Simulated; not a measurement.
# C4H4BN3 at 3 levels of theory: results, times and hardware

C4H4BN3 (SMILES Bn1cc(C#N)cn1) has 12 atoms, and is taken here as neutral and with spin multiplicity 1. A run at the CCSD(T)/def2-SVP level (132 basis functions) needed 21 s, on 2 threads of an Intel Xeon Platinum 8375C (Ice Lake). Every run below took under a minute.

Neighbour distances include: N–N 1.36 Å, C–N 1.16 to 1.37 Å, C–C 1.37 to 1.44 Å, B–N 1.43 Å. Single points, computed with an electronic-structure code. Each one ran with 2 threads of an Intel Xeon Platinum 8375C (Ice Lake).

| Method | Basis | Energy (hartree) | Correlation energy (hartree) | Wall time | Notes |
| --- | --- | --- | --- | --- | --- |
| MP2 | def2-TZVPP (304 functions) | −343.23587 | −1.29376 | 12 s | 8 frozen orbitals |
| CCSD(T) | def2-SVP (132 functions) | −342.70063 | −1.14583 | 21 s | 8 frozen orbitals |

No cost ratio is given, since the runs differ in settings.

Another geometry was used too. Neighbour distances include: N–N 1.36 Å, C–N 1.15 to 1.37 Å, C–C 1.37 to 1.43 Å, B–N 1.42 Å. Single point, run with an electronic-structure code. Settings: def2-SVP (132 functions); no search from other starts. r²SCAN-D4 took 2.0 s on 2 threads of an Intel Xeon Platinum 8375C (Ice Lake). Result: energy −343.45580 hartree, HOMO–LUMO gap 4.25 eV.

The CCSD(T)/def2-SVP run was launched with `dft run input.yaml --threads 2 --pin off --max-ram 5220MiB --events-out events.jsonl --progress --plain --runs-dir runs`.

Times are wall-clock times, each measured once on a shared host, where other jobs can slow it. The program was a development build of December 2026, and later builds may differ in speed. Unless noted, its times include a search for a lower state from other starts. The results hold for the settings shown, and need not be converged.
